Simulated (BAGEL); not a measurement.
# C2HBrFO at 2 levels of theory: results, times and hardware

C2HBrFO (SMILES [O+]#CC(F)Br) has 6 atoms, and is taken here with a charge of +1 and with spin multiplicity 1. A run at the B3LYP/cc-pVDZ level (88 basis functions) finished in 14 s in BAGEL, on 1 thread of an Arm Neoverse V2. Every run below took under a minute.

Neighbour distances include: C–Br 2.05 Å, C–F 1.32 Å, C–O 1.11 Å, C–C 1.43 Å. Single points, run with BAGEL 1.2.2. Settings: cc-pVDZ (88 functions); density fitting with qzvpp-jkfit. Each run used 1 thread of an Arm Neoverse V2.
- HF: 3.3 s; energy −2822.65703 hartree, HOMO–LUMO gap 12.67 eV
- B3LYP: 14 s; energy −2825.67005 hartree, HOMO–LUMO gap 4.92 eV

At the same numerical settings on the same kind of machine, B3LYP took about 4.3 times as long as HF.

The B3LYP run was launched with `BAGEL_NUM_THREADS=1 BAGEL input.json > input.out`.

Times are wall-clock times, each measured once on a host shared with other jobs, which makes it rough. The results hold for the settings shown, and need not be converged.
